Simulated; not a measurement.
# The cost of calculations on CH5GeSi

CH5GeSi (SMILES [SiH3][CH2][Ge]) has 8 atoms, and is taken here as neutral and with spin multiplicity 2. A run at the r²SCAN-D4/def2-SVP level (89 basis functions) finished in 4.8 s, on 2 threads of an Arm Neoverse V1.

Neighbour distances: Ge–C 2.03 Å, Si–C 1.90 Å, Si–H 1.47 Å, C–H 1.09 Å. Single points, computed with an electronic-structure code. Settings: unrestricted. Each run used 2 threads of an Arm Neoverse V1.
- r²SCAN-D4 (def2-SVP, 89 functions; no search from other starts): 4.8 s; energy −2407.10492 hartree
- HF (STO-3G, 37 functions): 0.62 s; energy −2377.60066 hartree

No ratio is drawn from the two times, since the runs differ in settings.

The r²SCAN-D4/def2-SVP run was launched with `dft run input.yaml --threads 2 --pin off --max-ram 4350MiB --events-out events.jsonl --progress --plain --runs-dir runs`.

Each time is the wall time of a single run on a shared host, where other jobs can slow it. The program was a development build of December 2026, and later builds may differ in speed. Unless noted, its times include a search for a lower state from other starts. Results belong to these settings; their convergence is not shown here.
